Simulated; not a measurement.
What LDA and CCSD(T) cost for ZrH4Se4

ZrH4Se4 (SMILES [SeH][Zr]([SeH])([SeH])[SeH]) has 9 atoms, and is taken here as neutral and with spin multiplicity 1. A run at the CCSD(T)/def2-TZVPP level (304 basis functions) took 28 s, on one NVIDIA H100 GPU and 4 threads of an AMD EPYC 7R13 (Zen 3). Every run below took under a minute.

Neighbour distances: Zr–Se 2.54 to 2.56 Å, Se–H 1.48 Å. Single points, run with an electronic-structure code. Settings: core potential. Each one ran with one NVIDIA H100 GPU and 4 threads of an AMD EPYC 7R13 (Zen 3).

Method        Basis                       Energy (hartree)  Correlation energy (hartree)  HOMO–LUMO gap (eV)  Dipole (D)  Wall time  Notes
LDA           def2-TZVPP (304 functions)  −9642.07003       –                             3.04                –           2.9 s
BLYP-D4       def2-TZVPP (304 functions)  −9656.01143       –                             3.04                –           3.6 s
B97M-V        def2-TZVPP (304 functions)  −9654.13672       –                             3.55                –           6.5 s
r²SCAN-D4     def2-TZVPP (304 functions)  −9655.86635       –                             3.48                0.88        4.3 s      also forces
CAM-B3LYP-D4  def2-TZVPP (304 functions)  −9656.32920       –                             7.17                –           9.5 s
HSE06-D4      def2-TZVPP (304 functions)  −9654.75001       –                             4.15                –           7.5 s
PBE0-D4       def2-TZVPP (304 functions)  −9654.73910       –                             4.91                –           5.5 s
B2PLYP        def2-TZVPP (304 functions)  −9654.27727       –                             –                   –           8.0 s      36 frozen orbitals
MP2           def2-QZVPP (557 functions)  −9651.35844       −2.73087                      –                   –           12 s       36 frozen orbitals
RPA@PBE       def2-TZVPP (304 functions)  −9650.53645       −2.20669                      –                   –           8.5 s      36 frozen orbitals
CCSD(T)       def2-TZVPP (304 functions)  −9649.97897       −1.54420                      –                   –           28 s       36 frozen orbitals

No ratio to LDA/def2-TZVPP is drawn for the higher levels, because of different settings or a GPU on a shared host.

The CCSD(T)/def2-TZVPP run was launched with:
    dft run in.yaml --threads 4 --pin off --events-out ev --progress --plain --max-ram 66560MiB --backend cuda --devices 0, --max-vram 37GiB

Times are wall-clock times, each measured once on a shared host, where other jobs can slow it. Other jobs may have used the GPU too. The program was a development build of December 2026, and later builds may differ in speed. Unless noted, its times include a search for a lower state from other starts. The results hold for the settings shown, and need not be converged.
